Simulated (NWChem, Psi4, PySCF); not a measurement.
# What PBE and CCSD(T) cost for SbCl2

SbCl2 has 3 atoms, and is taken here as neutral and with spin multiplicity 2. A run at the CCSD(T)/def2-SVP level (62 basis functions) finished in 36 s in PySCF, on 1 thread of an Intel Xeon at 2.3 GHz.

Neighbour distances: Sb–Cl 2.34 Å. Single points, computed with PySCF 2.14.0. Settings: unrestricted; density fitting; core potential. Each one ran with 1 thread of an Intel Xeon at 2.3 GHz.

| Method | Basis | Energy (hartree) | Correlation energy (hartree) | Dipole (D) | Wall time | Notes |
| --- | --- | --- | --- | --- | --- | --- |
| PBE-D4 | def2-TZVPP (134 functions) | −1160.38109 | – | 2.35 | 35 s |  |
| SVWN5 | def2-TZVPP (134 functions) | −1157.43652 | – | 2.31 | 23 s |  |
| r²SCAN-D4 | def2-TZVPP (134 functions) | −1160.78877 | – | 2.46 | 42 s |  |
| B3LYP-D4 | def2-TZVPP (134 functions) | −1160.86920 | – | 2.57 | 21 s |  |
| PBE0-D4 | def2-TZVPP (134 functions) | −1160.46043 | – | 2.54 | 2.0 min |  |
| ωB97M-V | def2-TZVPP (134 functions) | −1160.67086 | – | 2.65 | 48 s |  |
| PBE-QIDH | def2-TZVPP (134 functions) | −1160.08520 | – | – | 2.8 min | 14 frozen orbitals |
| MP2 | def2-TZVPP (134 functions) | −1159.06021 | −0.69293 | – | 44 s | 14 frozen orbitals |
| CCSD(T) | def2-SVP (62 functions) | −1158.43003 | −0.39563 | – | 36 s | 14 frozen orbitals |

No ratio to PBE-D4/def2-TZVPP is drawn for the higher levels, because of different settings or possibly different loads on the hosts. A busy host probably lengthened several of these runs.

Neighbour distances: Sb–Cl 2.34 Å. Single points, computed with Psi4 1.11. Settings: unrestricted; core potential.

| Method | Basis | Energy (hartree) | Correlation energy (hartree) | Dipole (D) | Notes |
| --- | --- | --- | --- | --- | --- |
| revPBE | def2-SVPD (86 functions) | −1160.31710 | – | 2.45 | also forces |
| M06-L | def2-SVPD (86 functions) | −1160.60980 | – | 2.75 | also forces |
| B3LYP | def2-SVPD (86 functions) | −1160.54616 | – | 2.60 | also forces |
| MP2 | def2-TZVP (124 functions) | −1159.05359 | −0.68630 | – | 14 frozen orbitals |
| CCSD(T) | def2-SVP (62 functions) | −1158.42940 | −0.39492 | – | 14 frozen orbitals |

The geometry is the same as just above. Single points, computed with NWChem 7.3.0. Settings: def2-SVP (62 functions); unrestricted; core potential. Each one ran with 1 thread of an Intel Xeon at 2.6 GHz (Ice Lake).

| Method | Energy (hartree) | Correlation energy (hartree) | Dipole (D) | Notes |
| --- | --- | --- | --- | --- |
| BP86 | −1160.63269 | – | 2.34 | also forces |
| CCSD(T) | −1158.42940 | −0.39492 | – | 14 frozen orbitals |

The CCSD(T)/def2-SVP (PySCF) run was launched with `python input.py`.

Times are wall-clock times, each measured once on a shared host, where other jobs can slow it. The results hold for the settings shown, and need not be converged.
